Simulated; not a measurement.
# How long does CCSD(T) take for CH5NOSiZn?

CH5NOSiZn has 10 atoms, and is taken here as neutral and with spin multiplicity 1. A run at the CCSD(T)/def2-TZVPP level (269 basis functions) took 4.3 min, on 4 threads of an Arm Neoverse V1. Every run below took under five minutes.

Neighbour distances include: Zn–Si 2.66 Å, Zn–O 1.84 Å, Zn–N 1.85 Å, Si–O 1.64 Å. Single points, computed with an electronic-structure code. Hardware for each run: 4 threads of an Arm Neoverse V1.

| Method | Basis | Energy (hartree) | Correlation energy (hartree) | HOMO–LUMO gap (eV) | Dipole (D) | Wall time | Notes |
| --- | --- | --- | --- | --- | --- | --- | --- |
| LDA | def2-TZVPP (269 functions) | −2234.67155 | – | 1.87 | – | 1.8 s |  |
| revPBE-D4 | def2-TZVPP (269 functions) | −2239.86584 | – | 1.94 | – | 2.8 s |  |
| B97M-V | def2-TZVPP (269 functions) | −2239.61304 | – | 2.15 | – | 13 s |  |
| r²SCAN-D4 | def2-TZVPP (269 functions) | −2239.94914 | – | 2.30 | 3.14 | 7.0 s | also forces |
| HSE06-D4 | def2-TZVPP (269 functions) | −2239.50136 | – | 3.12 | – | 5.0 s |  |
| PBE0-D4 | def2-TZVPP (269 functions) | −2239.51827 | – | 3.89 | – | 4.6 s |  |
| r²SCAN0-D4 | def2-TZVPP (269 functions) | −2239.88100 | – | 4.17 | – | 7.5 s |  |
| PBE-QIDH | def2-TZVPP (269 functions) | −2239.15913 | – | – | – | 8.5 s | 17 frozen orbitals |
| MP2 | def2-QZVPP (491 functions) | −2238.31544 | −1.33919 | – | – | 29 s | 17 frozen orbitals |
| RPA@PBE | def2-TZVPP (269 functions) | −2238.65559 | −1.83732 | – | – | 8.0 s | 17 frozen orbitals |
| CCSD(T) | def2-TZVPP (269 functions) | −2238.18925 | −1.27381 | – | – | 4.3 min | 17 frozen orbitals |

On like hardware and at like settings, PBE-QIDH/def2-TZVPP took about 4.7 times as long as LDA/def2-TZVPP, RPA@PBE/def2-TZVPP about 4.5 times and CCSD(T)/def2-TZVPP about 140 times. No ratio to LDA/def2-TZVPP is drawn for r²SCAN-D4/def2-TZVPP or MP2/def2-QZVPP, since the runs differ in settings.

The CCSD(T)/def2-TZVPP run was launched with `dft run in.yaml --threads 4 --pin off --events-out ev --progress --plain --max-ram 10444MiB`.

Times are wall-clock times, each measured once on a host shared with other jobs, which makes it rough. The times of the program are those of a development build of December 2026. Unless noted, its times include a search for a lower state from other starts. Results belong to these settings; their convergence is not shown here.
